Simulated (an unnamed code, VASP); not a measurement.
# Timings for AcTe2: r²SCAN

The system is a crystal of composition AcTe2. A run at the r²SCAN level (3 atoms, 8×8×6 k mesh) took 11 min in VASP, with 1 MPI rank on an Intel Xeon.

Starting cell: 3 atoms, space group P-3m1, edges of 5.091, 5.091 and 8.212 Å, angles of 90°, 90° and 120°, 61.43 Å³ per atom. Relaxation at fixed volume, run with the unnamed code. Settings: plane waves to 600 eV with PAW; a 4×4×4 k mesh; no spin polarisation; PBEsol. Result: no gap.

Another cell: 3 atoms, space group P-3m1, edges of 5.018, 5.018 and 6.336 Å, angles of 90°, 90° and 120°, 46.06 Å³ per atom. Single point with forces and stress, computed with VASP 6.6.1. Settings: plane waves to 800 eV with PAW (Ac, Te); an 8×8×6 k mesh; no spin polarisation. r²SCAN took 11 min with 1 MPI rank on an Intel Xeon. Result: no gap, pressure −0.7 GPa, largest force 0.009 eV/Å.

The time of r²SCAN includes a first step with PBE, which took 2.8 min.

Each step of the r²SCAN run was launched with `mpirun -np 1 vasp_std > vasp.out`.

Each time is the wall time of a single run on a shared host, where other jobs can slow it. The unnamed code was a development build of December 2026. The results hold for the settings shown, and need not be converged.
